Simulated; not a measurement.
# The cost of calculations on RuC

The system is a crystal of composition RuC. A run at the r²SCAN level (4 atoms, 12×12×8 k mesh) took 8.8 s, on 1 thread of an Intel Xeon 6975P-C (Granite Rapids). Every run below took under ten seconds.

Starting cell: 4 atoms, space group P6_3mc, edges of 3.250, 3.250 and 5.310 Å, angles of 90°, 90° and 120°, 12.14 Å³ per atom. Relaxation of cell and atoms, computed with an electronic-structure code. Settings: plane waves to 420 eV with PAW; a 7×7×4 k mesh; no spin polarisation. PBE took 6.4 s on 1 thread of an Intel Xeon 6975P-C (Granite Rapids). Result: relaxed volume 11.92 Å³/atom, no gap.

Another cell: 4 atoms, space group P6_3mc, edges of 3.249, 3.249 and 5.227 Å, angles of 90°, 90° and 120°, 11.94 Å³ per atom. Single point with forces and stress, computed with an electronic-structure code. Settings: plane waves to 500 eV with PAW; a 12×12×8 k mesh; no spin polarisation. r²SCAN took 8.8 s on 1 thread of an Intel Xeon 6975P-C (Granite Rapids). Result: no gap, pressure −3.1 GPa, largest force 0.009 eV/Å.

The r²SCAN run was launched with `dft run input.yaml --threads 1 --pin off --max-ram 2560MiB --backend cpu --events-out ev --progress --plain --runs-dir out`.

Each time is the wall time of a single run on a shared host, where other jobs can slow it. The program was a development build of December 2026, and later builds may differ in speed. The results hold for the settings shown, and need not be converged.
